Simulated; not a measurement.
What BLYP and CCSD(T) cost for C6H15ClO3Zr

C6H15ClO3Zr (SMILES CC[O][Zr]([Cl])([O]CC)[O]CC) has 26 atoms, and is taken here as neutral and with spin multiplicity 1. A run at the CCSD(T)/def2-TZVPP level (587 basis functions) finished in 80 s, on one NVIDIA H100 GPU and 11 threads of an AMD EPYC 7R13 (Zen 3). Every run below took under five minutes.

Neighbour distances include: Zr–Cl 2.39 Å, Zr–O 1.91 Å, C–O 1.39 Å, C–C 1.51 Å. Single points, computed with an electronic-structure code. Settings: core potential. Each run used one NVIDIA H100 GPU and 11 threads of an AMD EPYC 7R13 (Zen 3).

Method      Basis                        Energy (hartree)  Correlation energy (hartree)  HOMO–LUMO gap (eV)  Dipole (D)  Wall time  Notes
BLYP-D4     def2-TZVPP (587 functions)   −970.92258        –                             5.66                –           2.1 s
revPBE-D4   def2-TZVPP (587 functions)   −970.94197        –                             5.66                –           2.0 s
B97M-V      def2-TZVPP (587 functions)   −970.91427        –                             6.20                –           3.0 s
r²SCAN-D4   def2-TZVPP (587 functions)   −970.82452        –                             6.17                3.91        2.7 s      also forces
HSE06-D4    def2-TZVPP (587 functions)   −970.36315        –                             7.16                –           2.3 s
PBE0-D4     def2-TZVPP (587 functions)   −970.39820        –                             7.92                –           2.3 s
r²SCAN0-D4  def2-TZVPP (587 functions)   −970.72580        –                             8.37                –           2.4 s
B2PLYP      def2-TZVPP (587 functions)   −970.49846        –                             –                   –           3.2 s      14 frozen orbitals
MP2         def2-QZVPP (1114 functions)  −969.58048        −2.48862                      –                   –           6.0 s      14 frozen orbitals
RPA@PBE     def2-TZVPP (587 functions)   −970.57828        −3.67109                      –                   –           4.0 s      14 frozen orbitals
CCSD(T)     def2-TZVPP (587 functions)   −969.52371        −2.47070                      –                   –           80 s       14 frozen orbitals

No ratio to BLYP-D4/def2-TZVPP is drawn for the higher levels, because of different settings or a GPU on a shared host.

The CCSD(T)/def2-TZVPP run was launched with:
    dft run in.yaml --threads 11 --pin off --events-out ev --progress --plain --max-ram 120832MiB --backend cuda --devices 0, --max-vram 75GiB

Times are wall-clock times, each measured once on a shared host, where other jobs can slow it. The times of the program are those of a development build of December 2026. Unless noted, its times include a search for a lower state from other starts. The results hold for the settings shown, and need not be converged.
